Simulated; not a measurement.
# CH6AlGaSn at 2 levels of theory: results, times and hardware

CH6AlGaSn has 10 atoms, and is taken here as neutral and with spin multiplicity 1. A run at the r²SCAN-D4/def2-SVP level (120 basis functions) finished in 3.6 s, on 2 threads of an Arm Neoverse V1.

Neighbour distances include: Al–Sn 2.63 Å, Al–C 2.00 Å, Sn–H 1.92 to 1.94 Å, Al–H 1.71 Å. No bond of normal length joins CH6AlSn and Ga, which come within 2.44 Å. Single points, run with an electronic-structure code. Hardware for each run: 2 threads of an Arm Neoverse V1.

| Method | Basis | Energy (hartree) | Wall time | Notes |
| --- | --- | --- | --- | --- |
| r²SCAN-D4 | def2-SVP (120 functions) | −2422.92810 | 3.6 s | no search from other starts; core potential |
| HF | STO-3G (65 functions) | −8143.89601 | 4.5 s |  |

No cost ratio is given, since the runs differ in settings.

The r²SCAN-D4/def2-SVP run was launched with `dft run input.yaml --threads 2 --pin off --max-ram 4350MiB --events-out events.jsonl --progress --plain --runs-dir runs`.

Each time is the wall time of a single run on a host shared with other jobs, which makes it rough. The program was a development build of December 2026, and later builds may differ in speed. Unless noted, its times include a search for a lower state from other starts. The results hold for the settings shown, and need not be converged.
